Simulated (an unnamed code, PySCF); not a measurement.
# The cost of calculations on C5H7ClF2O

C5H7ClF2O (SMILES FCC1OC(F)C1CCl) has 16 atoms, and is taken here as neutral and with spin multiplicity 1.

Neighbour distances include: C–Cl 1.78 Å, C–F 1.37 Å, C–O 1.40 to 1.43 Å, C–C 1.51 to 1.54 Å. Single points, computed with the unnamed code. Each run used 4 threads of an Arm Neoverse V1.

| Method | Basis | Energy (hartree) | Wall time | Notes |
| --- | --- | --- | --- | --- |
| r²SCAN-D4 | def2-SVP (165 functions) | −929.05503 | 2.9 s | no search from other starts |
| HF | STO-3G (56 functions) | −915.59894 | 0.30 s |  |

No cost ratio is given, since the runs differ in settings.

Another geometry was used too. Neighbour distances include: C–Cl 1.78 Å, C–F 1.37 Å, C–O 1.39 to 1.44 Å, C–C 1.51 to 1.54 Å. NMR calculation with field gradients, computed with PySCF 2.14.0 (with in-house routines). Settings: pcSseg-1 (195 functions); density fitting; PBE0. Result: mean C shielding 110.8 ppm, mean H shielding 27.14 ppm, HOMO–LUMO gap 9.00 eV.

The r²SCAN-D4/def2-SVP run was launched with `dft run input.yaml --threads 4 --pin off --max-ram 7830MiB --events-out events.jsonl --progress --plain --runs-dir runs`.

Each time is the wall time of a single run on a host shared with other jobs, which makes it rough. The times of the unnamed code are those of a development build of December 2026. Unless noted, its times include a search for a lower state from other starts. The results hold for the settings shown, and need not be converged.
